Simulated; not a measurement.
# How long does r²SCAN take for Si2H2O?

Si2H2O (SMILES [Si]O[SiH2]) has 5 atoms, and is taken here as neutral and with spin multiplicity 3, which need not be its ground state. A run at the r²SCAN-D4/def2-SVP level (60 basis functions) needed 7.2 s, on 1 thread of an AMD EPYC (Zen 3). Every run below took under ten seconds.

Neighbour distances: Si–O 1.61 to 1.66 Å, Si–H 1.46 Å. Single points, computed with an electronic-structure code. Settings: unrestricted. Hardware for each run: 1 thread of an AMD EPYC (Zen 3).

| Method | Basis | Energy (hartree) | Wall time | Notes |
| --- | --- | --- | --- | --- |
| r²SCAN-D4 | def2-SVP (60 functions) | −655.01704 | 7.2 s | no search from other starts |
| HF | STO-3G (25 functions) | −646.10989 | 0.96 s |  |

No ratio is drawn from the two times, since the runs differ in settings.

The r²SCAN-D4/def2-SVP run was launched with `dft run input.yaml --threads 1 --pin off --max-ram 2610MiB --events-out events.jsonl --progress --plain --runs-dir runs`.

Times are wall-clock times, each measured once on a shared host, where other jobs can slow it. The times of the program are those of a development build of December 2026. Unless noted, its times include a search for a lower state from other starts. Results belong to these settings; their convergence is not shown here.
